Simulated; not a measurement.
# The cost of calculations on C2HSe

C2HSe has 4 atoms, and is taken here as neutral and with spin multiplicity 2. A run at the r²SCAN-D4/def2-SVP level (65 basis functions) took 13 s, on 2 threads of an Arm Neoverse V2. Every run below took under a minute.

Neighbour distances: C–C 1.18 Å, Se–H 1.79 Å, C–H 1.14 Å. Single points, run with an electronic-structure code. Settings: unrestricted. Each one ran with 2 threads of an Arm Neoverse V2.
- r²SCAN-D4 (def2-SVP, 65 functions; no search from other starts): 13 s; energy −2477.66876 hartree
- HF (STO-3G, 29 functions): 2.5 s; energy −2448.69106 hartree

No ratio is drawn from the two times, since the runs differ in settings. ⟨S²⟩ of the unrestricted determinant reaches 2.23, against 0.75 for a pure spin state.

The r²SCAN-D4/def2-SVP run was launched with `dft run input.yaml --threads 2 --pin off --max-ram 4350MiB --events-out events.jsonl --progress --plain --runs-dir runs`.

Each time is the wall time of a single run on a host shared with other jobs, which makes it rough. The program was a development build of December 2026, and later builds may differ in speed. Unless noted, its times include a search for a lower state from other starts. The results hold for the settings shown, and need not be converged.
